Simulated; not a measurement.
# Timings for C4H6Be: HF and r²SCAN

C4H6Be (SMILES [BeH][C]12CC1C2) has 11 atoms, and is taken here as neutral and with spin multiplicity 1. A run at the r²SCAN-D4/def2-SVP level (95 basis functions) took 0.88 s, on 2 threads of an Intel Xeon 6975P-C (Granite Rapids). Every run below took under ten seconds.

Neighbour distances: C–C 1.48 to 1.53 Å, Be–C 1.66 Å, C–H 1.07 to 1.09 Å, Be–H 1.28 Å. Single points, computed with an electronic-structure code. Each run used 2 threads of an Intel Xeon 6975P-C (Granite Rapids).

| Method | Basis | Energy (hartree) | Wall time | Notes |
| --- | --- | --- | --- | --- |
| r²SCAN-D4 | def2-SVP (95 functions) | −170.45166 | 0.88 s | no search from other starts |
| HF | STO-3G (31 functions) | −167.44552 | 0.10 s |  |

No cost ratio is given, since the runs differ in settings.

The r²SCAN-D4/def2-SVP run was launched with `dft run input.yaml --threads 2 --pin off --max-ram 4350MiB --events-out events.jsonl --progress --plain --runs-dir runs`.

Each time is the wall time of a single run on a shared host, where other jobs can slow it. The program was a development build of December 2026, and later builds may differ in speed. Unless noted, its times include a search for a lower state from other starts. The results hold for the settings shown, and need not be converged.
